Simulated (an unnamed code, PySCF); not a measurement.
C9H7: results and run times by method

C9H7 (SMILES c1ccc(-c2c[cH+]2)cc1) has 16 atoms, and is taken here with a charge of +1 and with spin multiplicity 1. A run at the CCSD(T)/def2-SVP level (161 basis functions) needed 58 s in the unnamed code, on 4 threads of an Arm Neoverse V1.

Neighbour distances: C–C 1.35 to 1.42 Å, C–H 1.07 to 1.08 Å. NMR calculations, run with PySCF 2.14.0 (with in-house routines). Settings: density fitting. Hardware for each run: 1 thread of an Arm Neoverse V1.

Method  Basis                      Mean C shielding (ppm)  Mean H shielding (ppm)  HOMO–LUMO gap (eV)  Notes
KT2     6-31G* (140 functions)     66.9                    23.79                   3.16
HSE06   6-311G** (204 functions)   40.1                    22.92                   4.13
PBE0    6-31++G** (204 functions)  57.0                    22.55                   5.10                continuum solvent, tetrahydrofuran

No ratio to KT2/6-31G* is drawn for HSE06/6-311G** or PBE0/6-31++G**, since the runs differ in settings.

Another geometry was used too. Neighbour distances: C–C 1.35 to 1.42 Å, C–H 1.09 Å. Single points, run with the unnamed code. Each one ran with 4 threads of an Arm Neoverse V1.

Method   Basis                       Energy (hartree)  Correlation energy (hartree)  Wall time  Notes
MP2      def2-TZVPP (377 functions)  −346.06493        −1.35391                      24 s       9 frozen orbitals
CCSD(T)  def2-SVP (161 functions)    −345.56339        −1.22864                      58 s       9 frozen orbitals

No cost ratio is given, since the runs differ in settings.

Neighbour distances: C–C 1.35 to 1.42 Å, C–H 1.07 to 1.08 Å. Single point, run with the unnamed code. Settings: def2-SVP (161 functions); no search from other starts. r²SCAN-D4 took 2.8 s on 4 threads of an Arm Neoverse V1. Result: energy −346.37131 hartree.

The CCSD(T)/def2-SVP run was launched with:
    dft run input.yaml --threads 4 --pin off --max-ram 7830MiB --events-out events.jsonl --progress --plain --runs-dir runs

Times are wall-clock times, each measured once on a shared host, where other jobs can slow it. The times of the unnamed code are those of a development build of December 2026. Unless noted, its times include a search for a lower state from other starts. Results belong to these settings; their convergence is not shown here.
